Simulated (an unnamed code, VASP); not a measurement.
# NiCu2SnSe4: results and run times by method

The system is a crystal of composition NiCu2SnSe4. A run at the r²SCAN level (8 atoms, 6×6×6 k mesh) finished in 48 min in VASP, with 1 MPI rank on an Intel Xeon.

Cell: 8 atoms, space group I-4, edges of 6.929 Å, angles of 132°, 132° and 70.3°, 22.53 Å³ per atom. Single point with forces, stress, populations and analysis of states, computed with the unnamed code. Settings: plane waves to 420 eV with PAW; a 10×10×10 k mesh; spin-polarised; PBE. Result: no gap, pressure 0.7 GPa, largest force 0.043 eV/Å, net moment 1.09 μB.

Another cell: 8 atoms, space group I-4, edges of 5.641, 5.641 and 6.929 Å, angles of 114°, 114° and 90°, 22.53 Å³ per atom. Single point with forces, stress, populations and fields on a grid, computed with VASP 6.6.1. Settings: plane waves to 660 eV with PAW (Cu, Ni, Se, Sn_d); a 6×6×6 k mesh; spin-polarised. r²SCAN took 48 min with 1 MPI rank on an Intel Xeon. Result: no gap, pressure −1.0 GPa, largest force 0.248 eV/Å, net moment 1.64 μB.

The time of r²SCAN includes a first step with PBE, which took 16 min.

Each step of the r²SCAN run was launched with `mpirun -np 1 vasp_std > vasp.out`.

Times are wall-clock times, each measured once on a host shared with other jobs, which makes it rough. The results hold for the settings shown, and need not be converged.
